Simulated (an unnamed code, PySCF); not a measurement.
How long does CCSD(T) take for C5H7P?

C5H7P (SMILES Cc1ccc[pH]1) has 13 atoms, and is taken here as neutral and with spin multiplicity 1. A run at the CCSD(T)/def2-SVP level (123 basis functions) finished in 17 s in the unnamed code, on 2 threads of an Intel Xeon at 2.7 GHz.

Neighbour distances: C–P 1.80 to 1.82 Å, C–C 1.36 to 1.49 Å, P–H 1.43 Å, C–H 1.09 to 1.10 Å. Single points, computed with the unnamed code. Hardware for each run: 2 threads of an Intel Xeon at 2.7 GHz.

Method   Basis                       Energy (hartree)  Correlation energy (hartree)  Wall time  Notes
MP2      def2-TZVPP (295 functions)  −535.15856        −0.96070                      14 s       10 frozen orbitals
CCSD(T)  def2-SVP (123 functions)    −534.74311        −0.87625                      17 s       10 frozen orbitals

No cost ratio is given, since the runs differ in settings.

Another geometry was used too. Neighbour distances: C–P 1.81 to 1.82 Å, C–C 1.35 to 1.49 Å, P–H 1.40 Å, C–H 1.08 to 1.09 Å. TDDFT calculation with polarisability, computed with PySCF 2.14.0 (with in-house routines). Settings: def2-SVPD (180 functions); density fitting; CAM-B3LYP (3 singlets and 5 triplets). Result: lowest singlet excitation 4.68 eV, HOMO–LUMO gap 7.78 eV.

Neighbour distances: C–P 1.81 to 1.82 Å, C–C 1.35 to 1.49 Å, P–H 1.40 Å, C–H 1.08 to 1.09 Å. Single point, computed with the unnamed code. Settings: def2-SVP (123 functions); no search from other starts. r²SCAN-D4 took 1.9 s on 2 threads of an Intel Xeon at 2.7 GHz. Result: energy −535.66900 hartree.

The CCSD(T)/def2-SVP run was launched with:
    dft run input.yaml --threads 2 --pin off --max-ram 4350MiB --events-out events.jsonl --progress --plain --runs-dir runs

Times are wall-clock times, each measured once on a host shared with other jobs, which makes it rough. The times of the unnamed code are those of a development build of December 2026. Unless noted, its times include a search for a lower state from other starts. The results hold for the settings shown, and need not be converged.
